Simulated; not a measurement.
# NbReSi at 3 levels of theory: results, times and hardware

The system is a crystal of composition NbReSi. A relaxation of cell and atoms at the r²SCAN level (9 atoms, 6×6×10 k mesh) took 3.9 min, on 2 threads of an Arm Neoverse V1. Every run below took under five minutes.

Starting cell: 9 atoms, space group P-62m, edges of 6.864, 6.864 and 3.319 Å, angles of 90°, 90° and 120°, 15.05 Å³ per atom. Relaxations of cell and atoms, run with an electronic-structure code. Settings: a 6×6×10 k mesh; no spin polarisation. Each one ran with 2 threads of an Arm Neoverse V1.
- LDA (plane waves to 420 eV with PAW): 2.0 min; relaxed volume 14.41 Å³/atom, no gap
- PBEsol (plane waves to 420 eV with PAW): 2.0 min; relaxed volume 14.66 Å³/atom, no gap
- r²SCAN (plane waves to 500 eV with PAW; also fields on a grid): 3.9 min; relaxed volume 14.85 Å³/atom, no gap

No ratio to LDA is drawn for r²SCAN, since the runs differ in settings.

The r²SCAN run was launched with `dft run input.yaml --threads 2 --pin off --max-ram 5120MiB --backend cpu --events-out ev --progress --plain --runs-dir out`.

Each time is the wall time of a single run on a host shared with other jobs, which makes it rough. The program was a development build of December 2026, and later builds may differ in speed. The results hold for the settings shown, and need not be converged.
